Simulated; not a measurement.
# Timings for C4H3N3O: HF and r²SCAN

C4H3N3O (SMILES N#Cc1ccn(O)n1) has 11 atoms, and is taken here as neutral and with spin multiplicity 1. A run at the r²SCAN-D4/def2-SVP level (127 basis functions) finished in 2.6 s, on 2 threads of an Arm Neoverse V2. Every run below took under ten seconds.

Neighbour distances include: N–O 1.36 Å, N–N 1.30 Å, C–N 1.15 to 1.34 Å, C–C 1.38 to 1.41 Å. Single points, computed with an electronic-structure code. Each one ran with 2 threads of an Arm Neoverse V2.
- r²SCAN-D4 (def2-SVP, 127 functions; no search from other starts): 2.6 s; energy −393.10299 hartree, HOMO–LUMO gap 4.97 eV
- HF (STO-3G, 43 functions): 0.22 s; energy −386.31919 hartree

No ratio is drawn from the two times, since the runs differ in settings.

The r²SCAN-D4/def2-SVP run was launched with `dft run input.yaml --threads 2 --pin off --max-ram 5220MiB --events-out events.jsonl --progress --plain --runs-dir runs`.

Each time is the wall time of a single run on a shared host, where other jobs can slow it. The times of the program are those of a development build of December 2026. Unless noted, its times include a search for a lower state from other starts. Results belong to these settings; their convergence is not shown here.
